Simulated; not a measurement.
How long does r²SCAN take for AlBO3?

The system is a crystal of composition AlBO3. A run at the r²SCAN level (10 atoms, 12×12×2 k mesh) needed 15 s, on 1 thread of an Arm Neoverse V1. Every run below took under a minute.

Starting cell: 10 atoms, space group P6_3/mmc, edges of 3.358, 3.358 and 10.501 Å, angles of 90°, 90° and 120°, 10.25 Å³ per atom. Relaxation of cell and atoms, run with an electronic-structure code. Settings: plane waves to 420 eV with PAW; a 4×4×1 k mesh; no spin polarisation. PBE took 15 s on 1 thread of an Arm Neoverse V1. Result: relaxed volume 7.42 Å³/atom, gap 4.86 eV.

Another cell: 10 atoms, space group P6_3/mmc, edges of 2.767, 2.767 and 11.184 Å, angles of 90°, 90° and 120°, 7.42 Å³ per atom. Single point with forces and stress, run with an electronic-structure code. Settings: plane waves to 500 eV with PAW; a 12×12×2 k mesh; no spin polarisation. r²SCAN took 15 s on 1 thread of an Arm Neoverse V1. Result: gap 5.50 eV, pressure −7.6 GPa, largest force 0.250 eV/Å.

The r²SCAN run was launched with:
    dft run input.yaml --threads 1 --pin off --max-ram 2560MiB --backend cpu --events-out ev --progress --plain --runs-dir out

Each time is the wall time of a single run on a host shared with other jobs, which makes it rough. The times of the program are those of a development build of December 2026. Gaps are read on the k mesh, which can miss the band edges. Results belong to these settings; their convergence is not shown here.
